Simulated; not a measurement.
# Timings for C4H6BNO2: r²SCAN, CCSD(T) and more

C4H6BNO2 (SMILES Bc1ncoc1OC) has 14 atoms, and is taken here as neutral and with spin multiplicity 1. A run at the CCSD(T)/def2-SVP level (142 basis functions) finished in 66 s, on 2 threads of an Arm Neoverse V2. Every run below took under five minutes.

Neighbour distances include: C–O 1.31 to 1.42 Å, C–N 1.28 to 1.42 Å, C–C 1.40 Å, B–C 1.52 Å. Single points, computed with an electronic-structure code. Each one ran with 2 threads of an Arm Neoverse V2.

| Method | Basis | Energy (hartree) | Correlation energy (hartree) | Wall time | Notes |
| --- | --- | --- | --- | --- | --- |
| MP2 | def2-TZVPP (332 functions) | −385.32310 | −1.39475 | 16 s | 8 frozen orbitals |
| CCSD(T) | def2-SVP (142 functions) | −384.70109 | −1.21737 | 66 s | 8 frozen orbitals |

No cost ratio is given, since the runs differ in settings.

Another geometry was used too. Neighbour distances include: C–O 1.32 to 1.42 Å, C–N 1.27 to 1.39 Å, C–C 1.39 Å, B–C 1.52 Å. Single point, computed with an electronic-structure code. Settings: def2-SVP (142 functions); no search from other starts. r²SCAN-D4 took 3.6 s on 2 threads of an Arm Neoverse V2. Result: energy −385.53821 hartree, HOMO–LUMO gap 3.94 eV.

The CCSD(T)/def2-SVP run was launched with `dft run input.yaml --threads 2 --pin off --max-ram 5220MiB --events-out events.jsonl --progress --plain --runs-dir runs`.

Each time is the wall time of a single run on a host shared with other jobs, which makes it rough. The program was a development build of December 2026, and later builds may differ in speed. Unless noted, its times include a search for a lower state from other starts. Results belong to these settings; their convergence is not shown here.
